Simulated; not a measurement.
# The cost of calculations on KNaBr

KNaBr has 3 atoms, and is taken here with a charge of +1 and with spin multiplicity 1. A run at the PBE0-D4/def2-SVPD level (86 basis functions) needed 4.0 s, on 1 thread of an Arm Neoverse V2.

Neighbour distances: K–Br 2.86 Å, Na–Br 2.56 Å. Single points with forces, computed with an electronic-structure code. Each one ran with 1 thread of an Arm Neoverse V2.
- PBE-D4 (def2-TZVPD, 128 functions): 4.7 s; energy −3335.60029 hartree
- PBE0-D4 (def2-SVPD, 86 functions): 4.0 s; energy −3335.31419 hartree

No cost ratio is given, since the runs differ in settings.

The PBE0-D4/def2-SVPD run was launched with `dft run input.yaml --threads 1 --pin off --max-ram 2560MiB --backend cpu --events-out ev --progress --plain --runs-dir out`.

Each time is the wall time of a single run on a shared host, where other jobs can slow it. The program was a development build of December 2026, and later builds may differ in speed. Unless noted, its times include a search for a lower state from other starts. The results hold for the settings shown, and need not be converged.
